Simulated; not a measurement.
# C5H4F2N2 at 2 levels of theory: results, times and hardware

C5H4F2N2 (SMILES FCc1cc(F)cnn1) has 13 atoms, and is taken here as neutral and with spin multiplicity 1. A run at the r²SCAN-D4/def2-SVP level (146 basis functions) needed 2.4 s, on 4 threads of an Arm Neoverse V1. Every run below took under ten seconds.

Neighbour distances include: C–F 1.34 to 1.37 Å, N–N 1.29 Å, C–N 1.32 to 1.33 Å, C–C 1.38 to 1.50 Å. Single points, run with an electronic-structure code. Each run used 4 threads of an Arm Neoverse V1.

| Method | Basis | Energy (hartree) | Wall time | Notes |
| --- | --- | --- | --- | --- |
| r²SCAN-D4 | def2-SVP (146 functions) | −501.44147 | 2.4 s | no search from other starts |
| HF | STO-3G (49 functions) | −492.84175 | 0.24 s |  |

No ratio is drawn from the two times, since the runs differ in settings.

The r²SCAN-D4/def2-SVP run was launched with `dft run input.yaml --threads 4 --pin off --max-ram 7830MiB --events-out events.jsonl --progress --plain --runs-dir runs`.

Each time is the wall time of a single run on a host shared with other jobs, which makes it rough. The program was a development build of December 2026, and later builds may differ in speed. Unless noted, its times include a search for a lower state from other starts. The results hold for the settings shown, and need not be converged.
